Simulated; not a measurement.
# How long does r²SCAN take for CdS?

The system is a crystal of composition CdS. A run at the r²SCAN level (2 atoms, 10×10×10 k mesh) needed 6.7 s, on 1 thread of an AMD EPYC 9R45 (Zen 5). Every run below took under a minute.

Cell: 2 atoms, space group F-43m, edges of 4.192 Å, angles of 120.1°, 120.1° and 89.9°, 26.02 Å³ per atom. Single points with forces and stress, computed with an electronic-structure code. Settings: a 10×10×10 k mesh; no spin polarisation. Each run used 1 thread of an AMD EPYC 9R45 (Zen 5).
- PBE (plane waves to 420 eV with PAW; also bands on a path, DOS, Bader charges, populations and fields on a grid): 25 s; gap 1.04 eV, pressure 0.0 GPa
- r²SCAN (plane waves to 500 eV with PAW): 6.7 s; gap 1.48 eV, pressure −1.4 GPa

No cost ratio is given, since the runs differ in settings.

The r²SCAN run was launched with `dft run input.yaml --threads 1 --pin off --max-ram 2560MiB --backend cpu --events-out ev --progress --plain --runs-dir out`.

Times are wall-clock times, each measured once on a shared host, where other jobs can slow it. The program was a development build of December 2026, and later builds may differ in speed. Gaps are read on the k mesh, which can miss the band edges. Results belong to these settings; their convergence is not shown here.
